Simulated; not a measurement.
# What PBE and r²SCAN cost for NaSi23O47

The system is a supercell of composition NaSi23O47. A run at the r²SCAN level (71 atoms, 1×1×1 k mesh) finished in 6.8 s, on one NVIDIA H100 GPU and 4 threads of an AMD EPYC 7R13 (Zen 3).

Cell: 71 atoms, edges of 10.042, 10.042 and 11.019 Å, angles of 90°, 90° and 120°, 13.55 Å³ per atom. Single points with forces, run with an electronic-structure code. Settings: a 1×1×1 k mesh; spin-polarised; total moment held. Hardware for each run: one NVIDIA H100 GPU and 4 threads of an AMD EPYC 7R13 (Zen 3).
- PBE (plane waves to 420 eV with PAW (an earlier set); started from an earlier run): 5.2 s; gap 0.21 eV, largest force 0.032 eV/Å, net moment 1.00 μB
- r²SCAN (plane waves to 500 eV with PAW (an earlier set)): 6.8 s; gap 0.28 eV, largest force 0.568 eV/Å, net moment 1.00 μB

No ratio is drawn from the two times, since the runs differ in settings.

Each time is the wall time of a single run on a shared host, where other jobs can slow it. Other jobs may have used the GPU too. The times of the program are those of a development build of December 2026. With spin, its times can include a search for a lower state. Gaps lie between the cell's highest filled and lowest empty level on the k mesh. The 1×1×1 mesh is coarse, and a denser one would cost more. The results hold for the settings shown, and need not be converged.
